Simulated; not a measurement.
# How long does r²SCAN0 take for C2HCl3Hf?

C2HCl3Hf has 7 atoms, and is taken here with a charge of +1 and with spin multiplicity 2. A run at the r²SCAN0/def2-mTZVP level (143 basis functions) needed 4.3 min, on 4 threads of an Arm Neoverse V2. Every run below took under five minutes.

Neighbour distances: Hf–Cl 2.32 Å, Hf–C 2.15 Å, C–C 1.21 Å, C–H 1.07 Å. Single points, computed with an electronic-structure code. Settings: unrestricted; core potential. Each one ran with 4 threads of an Arm Neoverse V2.
- revPBE-D3(BJ) (def2-TZVPD, 264 functions): 3.3 min; energy −1505.11792 hartree
- r²SCAN0 (def2-mTZVP, 143 functions): 4.3 min; energy −1505.07918 hartree

No cost ratio is given, since the runs differ in settings.

The r²SCAN0/def2-mTZVP run was launched with `dft run in.yaml --threads 4 --pin off --events-out ev --progress --plain --max-ram 10444MiB`.

Times are wall-clock times, each measured once on a shared host, where other jobs can slow it. The program was a development build of December 2026, and later builds may differ in speed. Unless noted, its times include a search for a lower state from other starts. The results hold for the settings shown, and need not be converged.
